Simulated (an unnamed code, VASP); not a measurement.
# How long does r²SCAN take for Rb2MgCl4?

The system is a crystal of composition Rb2MgCl4. A relaxation of cell and atoms at the r²SCAN+rVV10 level (7 atoms, 4×4×4 k mesh) needed 1.7 min in the unnamed code, on 4 threads of an Intel Xeon Platinum 8375C (Ice Lake).

Starting cell: 7 atoms, space group I-42m, edges of 7.650 Å, angles of 119.5°, 119.5° and 90.8°, 45.53 Å³ per atom. Relaxation of cell and atoms, computed with the unnamed code. Further output: fields on a grid. Settings: plane waves to 500 eV with PAW; a 4×4×4 k mesh; no spin polarisation. r²SCAN+rVV10 took 1.7 min on 4 threads of an Intel Xeon Platinum 8375C (Ice Lake). Result: relaxed volume 43.43 Å³/atom, gap 5.49 eV.

Starting cell: 7 atoms, space group P1, edges of 7.544, 7.585 and 7.644 Å, angles of 118.2°, 120.3° and 91.7°, 44.55 Å³ per atom. Relaxation of cell and atoms, run with VASP 6.6.1. Settings: plane waves to 600 eV with PAW (Cl, Mg, Rb_sv); a 4×4×4 k mesh; no spin polarisation; PBEsol. Result: relaxed volume 45.64 Å³/atom, gap 4.96 eV.

The r²SCAN+rVV10 run was launched with `dft run input.yaml --threads 4 --pin off --max-ram 4608MiB --backend cpu --events-out ev --progress --plain --runs-dir out`.

Each time is the wall time of a single run on a shared host, where other jobs can slow it. The unnamed code was a development build of December 2026, and later builds may differ in speed. Gaps are read on the k mesh, which can miss the band edges. Results belong to these settings; their convergence is not shown here.
